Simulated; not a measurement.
What PBEsol and r²SCAN cost for LiAgF4

The system is a crystal of composition LiAgF4. A relaxation of cell and atoms at the r²SCAN+rVV10 level (6 atoms, 8×8×8 k mesh) needed 2.2 min, on 2 threads of an Intel Xeon at 2.5 GHz (Skylake/Cascade Lake). Every run below took under five minutes.

Starting cell: 6 atoms, space group R-3m, edges of 5.601 Å, angles of 41.1°, 11.45 Å³ per atom. Relaxation of cell and atoms, computed with an electronic-structure code. Settings: plane waves to 500 eV with PAW; an 8×8×8 k mesh; no spin polarisation. r²SCAN+rVV10 took 2.2 min on 2 threads of an Intel Xeon at 2.5 GHz (Skylake/Cascade Lake). Result: relaxed volume 11.18 Å³/atom, gap 0.14 eV.

Starting cell: 6 atoms, space group R-3m, edges of 6.292 Å, angles of 34.3°, 11.75 Å³ per atom. Relaxation of cell and atoms, run with an electronic-structure code. Settings: plane waves to 420 eV with PAW; a 6×6×6 k mesh; no spin polarisation. PBEsol took 78 s on 2 threads of an Intel Xeon at 2.5 GHz (Skylake/Cascade Lake). Result: relaxed volume 11.45 Å³/atom, no gap.

The r²SCAN+rVV10 run was launched with:
    dft run input.yaml --threads 2 --pin off --max-ram 2211MiB --backend cpu --events-out ev --progress --plain --runs-dir out

Times are wall-clock times, each measured once on a shared host, where other jobs can slow it. The program was a development build of December 2026, and later builds may differ in speed. Gaps are read on the k mesh, which can miss the band edges. Results belong to these settings; their convergence is not shown here.
